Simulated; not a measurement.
# GaSbNHO at 2 levels of theory: results, times and hardware

GaSbNHO (SMILES [O]=[Sb][NH][Ga]) has 5 atoms, and is taken here as neutral and with spin multiplicity 1. A run at the r²SCAN-D4/def2-SVP level (91 basis functions) took 6.0 s, on 1 thread of an AMD EPYC (Zen 3). Every run below took under a minute.

Neighbour distances: Sb–O 1.77 Å, Sb–N 1.99 Å, Ga–N 1.93 Å, N–H 1.02 Å. Single points, computed with an electronic-structure code. Hardware for each run: 1 thread of an AMD EPYC (Zen 3).

| Method | Basis | Energy (hartree) | HOMO–LUMO gap (eV) | Wall time | Notes |
| --- | --- | --- | --- | --- | --- |
| r²SCAN-D4 | def2-SVP (91 functions) | −2295.33442 | 2.64 | 6.0 s | no search from other starts; core potential |
| HF | STO-3G (56 functions) | −8280.29302 | – | 16 s |  |

No ratio is drawn from the two times, since the runs differ in settings.

The r²SCAN-D4/def2-SVP run was launched with `dft run input.yaml --threads 1 --pin off --max-ram 2610MiB --events-out events.jsonl --progress --plain --runs-dir runs`.

Each time is the wall time of a single run on a shared host, where other jobs can slow it. The times of the program are those of a development build of December 2026. Unless noted, its times include a search for a lower state from other starts. The results hold for the settings shown, and need not be converged.
